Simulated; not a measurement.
The cost of calculations on Cu5O4

Cu5O4 has 9 atoms, and is taken here with a charge of +1 and with spin multiplicity 1. A run at the MP2/def2-SVP level (211 basis functions) took 2.8 min, on 4 threads of an Intel Xeon at 2.5 GHz, building on an earlier run. Every run below took under five minutes.

Neighbour distances: Cu–Cu 2.35 to 3.15 Å, Cu–O 1.74 to 1.81 Å. Single points, computed with an electronic-structure code. Settings: no search from other starts. Each run used 4 threads of an Intel Xeon at 2.5 GHz.

Method     Basis                      Energy (hartree)  Correlation energy (hartree)  HOMO–LUMO gap (eV)  Wall time  Notes
PBE-D4     def2-SVP (211 functions)   −8500.37075       –                             –                   16 s       started from an earlier run
r²SCAN-D4  def2-TZVP (349 functions)  −8503.25853       –                             –                   2.1 min    started from an earlier run
HF         STO-3G (110 functions)     −8397.02400       –                             4.90                86 s
B3LYP-D4   def2-TZVP (349 functions)  −8503.63639       –                             1.36                61 s       started from an earlier run
HSE06-D4   def2-TZVP (349 functions)  −8501.79656       –                             1.06                57 s       started from an earlier run
PBE0-D4    def2-SVP (211 functions)   −8500.25829       –                             1.73                26 s       started from an earlier run
MP2        def2-SVP (211 functions)   −8494.80795       −2.60528                      –                   2.8 min    49 frozen orbitals; started from an earlier run

No ratio to PBE-D4/def2-SVP is drawn for the higher levels, because of different settings or a start from an earlier run.

The MP2/def2-SVP run was launched with:
    dft run in.yaml --threads 4 --pin off --events-out ev --progress --plain --max-ram 4787MiB

Times are wall-clock times, each measured once on a host shared with other jobs, which makes it rough. The program was a development build of December 2026, and later builds may differ in speed. The results hold for the settings shown, and need not be converged.
